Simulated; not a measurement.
# How long does PBE0 take for SiOF3?

SiOF3 has 5 atoms, and is taken here with a charge of +1 and with spin multiplicity 1. A run at the PBE0/def2-TZVP level (161 basis functions) took 5.5 s, on 4 threads of an Arm Neoverse V2.

Neighbour distances: Si–F 1.56 to 1.57 Å, Si–O 1.65 Å. Single point with forces, computed with an electronic-structure code. Settings: def2-TZVP (161 functions). PBE0 took 5.5 s on 4 threads of an Arm Neoverse V2. Result: energy −663.52943 hartree.

Another geometry was used too. Neighbour distances: Si–F 1.49 to 1.54 Å, Si–O 1.66 Å. The geometry need not be a minimum. Single point, computed with an electronic-structure code. Settings: x2c-TZVPPall (166 functions). ωB97X-V took 16 s on 4 threads of an Arm Neoverse V2. Result: energy −664.75964 hartree.

The PBE0/def2-TZVP run was launched with `dft run in.yaml --threads 4 --pin off --events-out ev --progress --plain --max-ram 10444MiB`.

Each time is the wall time of a single run on a shared host, where other jobs can slow it. The times of the program are those of a development build of December 2026. Unless noted, its times include a search for a lower state from other starts. Results belong to these settings; their convergence is not shown here.
